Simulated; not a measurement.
How long does CCSD(T) take for GeHOCl?

GeHOCl has 4 atoms, and is taken here as neutral and with spin multiplicity 1. A run at the CCSD(T)/def2-TZVPP level (135 basis functions) took 36 s, on 1 thread of an Arm Neoverse V2. Every run below took under a minute.

Neighbour distances: Ge–Cl 2.13 Å, Ge–O 1.62 Å, Ge–H 1.53 Å. Single points, computed with an electronic-structure code. Settings: def2-TZVPP (135 functions). Each one ran with 1 thread of an Intel Xeon 6975P-C (Granite Rapids).

Method   Energy (hartree)  Correlation energy (hartree)  Wall time  Notes
PBE      −2612.51194       –                             1.1 s
r²SCAN   −2613.01128       –                             2.4 s
HF       −2610.35461       –                             1.2 s
B3LYP    −2613.14465       –                             1.6 s
PBE0-D4  −2612.59174       –                             1.6 s
ωB97M-V  −2612.92403       –                             4.8 s
MP2      −2611.03495       −0.68031                      1.8 s      15 frozen orbitals

With matching settings and hardware, r²SCAN took about 2.2 times as long as PBE, PBE0-D4 about 1.5 times and MP2 about 1.7 times. No ratio to PBE is drawn for ωB97M-V, since the runs differ in settings.

Another geometry was used too. Neighbour distances: Ge–Cl 2.16 Å, Ge–O 1.63 Å, Ge–H 1.54 Å. Single point, run with an electronic-structure code. Settings: def2-TZVPP (135 functions). CCSD(T) (15 frozen orbitals) took 36 s on 1 thread of an Arm Neoverse V2. Result: energy −2611.07304 hartree, correlation energy −0.71965 hartree.

The CCSD(T) run was launched with:
    dft run input.yaml --threads 1 --pin off --max-ram 2610MiB --events-out events.jsonl --progress --plain --runs-dir runs

Times are wall-clock times, each measured once on a shared host, where other jobs can slow it. The times of the program are those of a development build of December 2026. Unless noted, its times include a search for a lower state from other starts. The results hold for the settings shown, and need not be converged.
